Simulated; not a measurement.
The cost of calculations on Ga3

Ga3 has 3 atoms, and is taken here with a charge of +1 and with spin multiplicity 5, which need not be its ground state. A run at the CCSDT(Q)/cc-pVTZ level (129 basis functions) took 51 s, on one NVIDIA H100 GPU and 2 threads of an AMD EPYC 7R13 (Zen 3). Every run below took under a minute.

Neighbour distances: Ga–Ga 2.57 Å. Single points, computed with an electronic-structure code. Settings: cc-pVTZ (129 functions); unrestricted.

Method    Energy (hartree)  Correlation energy (hartree)  Wall time  Hardware                                            Notes
LDA       −5765.21336       –                             6.0 s      1 × NVIDIA H100 + 2 threads, AMD EPYC 7R13 (Zen 3)
PBE       −5773.43715       –                             7.5 s      1 × NVIDIA H100 + 2 threads, AMD EPYC 7R13 (Zen 3)
r²SCAN    −5774.27281       –                             8.5 s      1 × NVIDIA H100 + 2 threads, AMD EPYC 7R13 (Zen 3)
HF        −5769.57032       –                             21 s       1 thread, AMD EPYC 7R13 (Zen 3)
B3LYP     −5774.45105       –                             4.4 s      1 × NVIDIA H100 + 2 threads, AMD EPYC 7R13 (Zen 3)
PBE0      −5773.55303       –                             3.1 s      1 × NVIDIA H100 + 2 threads, AMD EPYC 7R13 (Zen 3)
ωB97M-V   −5773.98976       –                             7.0 s      1 × NVIDIA H100 + 2 threads, AMD EPYC 7R13 (Zen 3)
B2PLYP    −5773.06804       –                             6.0 s      1 × NVIDIA H100 + 2 threads, AMD EPYC 7R13 (Zen 3)  42 frozen orbitals
RPA@PBE   −5769.77772       −0.27383                      7.5 s      1 × NVIDIA H100 + 2 threads, AMD EPYC 7R13 (Zen 3)  42 frozen orbitals
CCSD(T)   −5769.71369       −0.14337                      15 s       1 × NVIDIA H100 + 2 threads, AMD EPYC 7R13 (Zen 3)  42 frozen orbitals
CCSDT(Q)  −5769.71648       −0.14616                      51 s       1 × NVIDIA H100 + 2 threads, AMD EPYC 7R13 (Zen 3)  42 frozen orbitals

No ratio to PBE is drawn for the higher levels, because of searches for a lower state. CCSDT(Q) lies 2.79 millihartree below CCSD(T). The T1 diagnostic reaches 0.062, so coupled cluster is less dependable here than usual.

Another geometry was used too. Neighbour distances: Ga–Ga 2.40 Å. Single points, computed with an electronic-structure code. Settings: def2-TZVP (144 functions); unrestricted; no search from other starts; started from an earlier run. Hardware for each run: 4 threads of an Arm Neoverse V1.

Method  Energy (hartree)  Correlation energy (hartree)  Wall time  Notes
PBE-D4  −5773.36030       –                             1.9 s
MP2     −5770.01868       −0.54488                      3.5 s      27 frozen orbitals

No ratio is drawn from the two times, because of a start from an earlier run.

The CCSDT(Q)/cc-pVTZ run was launched with:
    dft run in.yaml --threads 2 --pin off --events-out ev --progress --plain --max-ram 24576MiB --backend cuda --devices 0, --max-vram 18GiB

Each time is the wall time of a single run on a host shared with other jobs, which makes it rough. Other jobs may have used the GPU too. The program was a development build of December 2026, and later builds may differ in speed. Unless noted, its times include a search for a lower state from other starts. Results belong to these settings; their convergence is not shown here.
